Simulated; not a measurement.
# The cost of calculations on CCl5CoNO

CCl5CoNO has 9 atoms, and is taken here with a charge of −3 and with spin multiplicity 5, which need not be its ground state. A run at the MP2/def2-SVPD level (232 basis functions) finished in 1.7 min, on 6 threads of an Intel Xeon at 2.5 GHz, building on an earlier run.

Neighbour distances: Co–Cl 2.47 to 2.49 Å, Co–N 2.10 Å, C–O 1.24 Å, C–N 1.20 Å. Single points, computed with an electronic-structure code. Settings: unrestricted; no search from other starts. Each one ran with 6 threads of an Intel Xeon at 2.5 GHz.

| Method | Basis | Energy (hartree) | Correlation energy (hartree) | Wall time | Notes |
| --- | --- | --- | --- | --- | --- |
| PBE-D4 | def2-TZVPD (392 functions) | −3850.78800 | – | 97 s | started from an earlier run |
| r²SCAN-D4 | def2-TZVPD (392 functions) | −3851.88647 | – | 3.4 min | started from an earlier run |
| HF | 6-31G (119 functions) | −3845.74575 | – | 15 s |  |
| B3LYP-D4 | 6-31G (119 functions) | −3851.70873 | – | 81 s |  |
| PBE0-D4 | def2-TZVPD (392 functions) | −3850.93986 | – | 9.7 min | started from an earlier run |
| MP2 | def2-SVPD (232 functions) | −3846.73108 | −1.57686 | 1.7 min | 33 frozen orbitals; started from an earlier run |

At the same numerical settings on the same kind of machine, B3LYP-D4/6-31G took about 5.5 times as long as HF/6-31G. No ratio to HF/6-31G is drawn for PBE0-D4/def2-TZVPD or MP2/def2-SVPD, since the runs differ in settings. The highest filled level lies above zero in at least one run, where the extra charge is then held only by the finite basis.

The MP2/def2-SVPD run was launched with `dft run in.yaml --threads 6 --pin off --events-out ev --progress --plain --max-ram 7833MiB`.

Each time is the wall time of a single run on a host shared with other jobs, which makes it rough. The times of the program are those of a development build of December 2026. Results belong to these settings; their convergence is not shown here.
